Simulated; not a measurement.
# Na4CO4 at 2 levels of theory: results, times and hardware

The system is a crystal of composition Na4CO4. A relaxation of cell and atoms at the r²SCAN level (9 atoms, 6×6×6 k mesh) finished in 2.8 min, on 1 thread of a virtual AMD Turin (Zen 5). Every run below took under five minutes.

Starting cell: 9 atoms, space group R3, edges of 4.865 Å, angles of 91.6°, 12.78 Å³ per atom. Relaxations of cell and atoms, run with an electronic-structure code. Settings: a 6×6×6 k mesh; no spin polarisation.
- PBE (plane waves to 420 eV with PAW): 2.7 min on 1 thread of an Arm Neoverse V1; relaxed volume 12.77 Å³/atom, gap 2.21 eV
- r²SCAN (plane waves to 500 eV with PAW): 2.8 min on 1 thread of a virtual AMD Turin (Zen 5); relaxed volume 11.89 Å³/atom, gap 3.02 eV

No ratio is drawn from the two times, since the runs differ in hardware and settings.

The r²SCAN run was launched with `dft run input.yaml --threads 1 --pin off --max-ram 3072MiB --backend cpu --events-out ev --progress --plain --runs-dir out`.

Times are wall-clock times, each measured once on a host shared with other jobs, which makes it rough. The program was a development build of December 2026, and later builds may differ in speed. Gaps are read on the k mesh, which can miss the band edges. Results belong to these settings; their convergence is not shown here.
